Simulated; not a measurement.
# The cost of calculations on C7H6N2

C7H6N2 (SMILES C#Cc1cncc(C)n1) has 15 atoms, and is taken here as neutral and with spin multiplicity 1. A run at the CCSD(T)/def2-SVP level (156 basis functions) finished in 3.4 min, on 2 threads of an Intel Xeon at 2.5 GHz (Skylake/Cascade Lake). Every run below took under five minutes.

Neighbour distances: C–N 1.32 to 1.34 Å, C–C 1.21 to 1.50 Å, C–H 1.07 to 1.10 Å. Single points, computed with an electronic-structure code. Each one ran with 2 threads of an Intel Xeon at 2.5 GHz (Skylake/Cascade Lake).

| Method | Basis | Energy (hartree) | Correlation energy (hartree) | Wall time | Notes |
| --- | --- | --- | --- | --- | --- |
| MP2 | def2-TZVPP (363 functions) | −379.01196 | −1.48278 | 83 s | 9 frozen orbitals |
| CCSD(T) | def2-SVP (156 functions) | −378.42750 | −1.31870 | 3.4 min | 9 frozen orbitals |

No ratio is drawn from the two times, since the runs differ in settings.

Another geometry was used too. Neighbour distances: C–N 1.32 to 1.33 Å, C–C 1.20 to 1.49 Å, C–H 1.05 to 1.09 Å. Single point, computed with an electronic-structure code. Settings: def2-SVP (156 functions); no search from other starts. r²SCAN-D4 took 9.0 s on 2 threads of an Intel Xeon at 2.5 GHz (Skylake/Cascade Lake). Result: energy −379.27986 hartree, HOMO–LUMO gap 3.52 eV.

The CCSD(T)/def2-SVP run was launched with `dft run input.yaml --threads 2 --pin off --max-ram 5220MiB --events-out events.jsonl --progress --plain --runs-dir runs`.

Times are wall-clock times, each measured once on a host shared with other jobs, which makes it rough. The program was a development build of December 2026, and later builds may differ in speed. Unless noted, its times include a search for a lower state from other starts. The results hold for the settings shown, and need not be converged.
